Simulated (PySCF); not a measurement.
Timings for C7H14S: ωB97X and PBE0

C7H14S (SMILES CSC1CCCCC1) has 22 atoms, and is taken here as neutral and with spin multiplicity 1. An NMR calculation at the PBE0/pcSseg-1 level (213 basis functions) finished in 98 s in PySCF, on 1 thread of an Intel Xeon at 2.5 GHz. Every run below took under five minutes.

Neighbour distances: C–S 1.80 to 1.82 Å, C–C 1.52 to 1.53 Å, C–H 1.10 to 1.11 Å. NMR calculation, run with PySCF 2.14.0 (with in-house routines). Settings: pcSseg-1 (213 functions); density fitting; continuum solvent, dimethylsulfoxide. PBE0 took 98 s on 1 thread of an Intel Xeon at 2.5 GHz. Result: mean C shielding 152.9 ppm, mean H shielding 29.63 ppm, HOMO–LUMO gap 7.50 eV.

Neighbour distances: C–S 1.80 to 1.82 Å, C–C 1.52 to 1.53 Å, C–H 1.10 to 1.11 Å. Single point, run with PySCF 2.14.0 (with in-house routines). Settings: def2-TZVP (338 functions); density fitting; continuum solvent, dimethylsulfoxide. ωB97X-D3(BJ) took 19 s on 1 thread of an AMD EPYC 9R45 (Zen 5). Result: energy −673.67944 hartree, HOMO–LUMO gap 11.74 eV, dipole 2.48 D.

Times are wall-clock times, each measured once on a host shared with other jobs, which makes it rough. Results belong to these settings; their convergence is not shown here.
